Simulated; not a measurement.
# What PBE and r²SCAN cost for LiLuO2

The system is a crystal of composition LiLuO2. A run at the r²SCAN level (16 atoms, 4×4×4 k mesh) finished in 2.2 min, on 1 thread of an Arm Neoverse V1.

Cell: 16 atoms, space group P2_1/c, edges of 5.840, 6.094 and 5.852 Å, angles of 90°, 117.1° and 90°, 11.59 Å³ per atom. Single points with forces, stress, populations and field gradients, run with an electronic-structure code. Settings: a 4×4×4 k mesh; no spin polarisation. Each one ran with 1 thread of an Arm Neoverse V1.

| Method | Basis | Gap (eV) | Pressure (GPa) | Largest force (eV/Å) | Wall time | Notes |
| --- | --- | --- | --- | --- | --- | --- |
| PBE | PAW, 420 eV | 4.04 | 7.6 | 0.224 | 66 s |  |
| r²SCAN | PAW, 500 eV | 4.63 | 4.1 | 0.153 | 2.2 min | also fields on a grid |

No cost ratio is given, since the runs differ in settings.

The r²SCAN run was launched with `dft run input.yaml --threads 1 --pin off --max-ram 2560MiB --backend cpu --events-out ev --progress --plain --runs-dir out`.

Times are wall-clock times, each measured once on a host shared with other jobs, which makes it rough. The program was a development build of December 2026, and later builds may differ in speed. Gaps are read on the k mesh, which can miss the band edges. The results hold for the settings shown, and need not be converged.
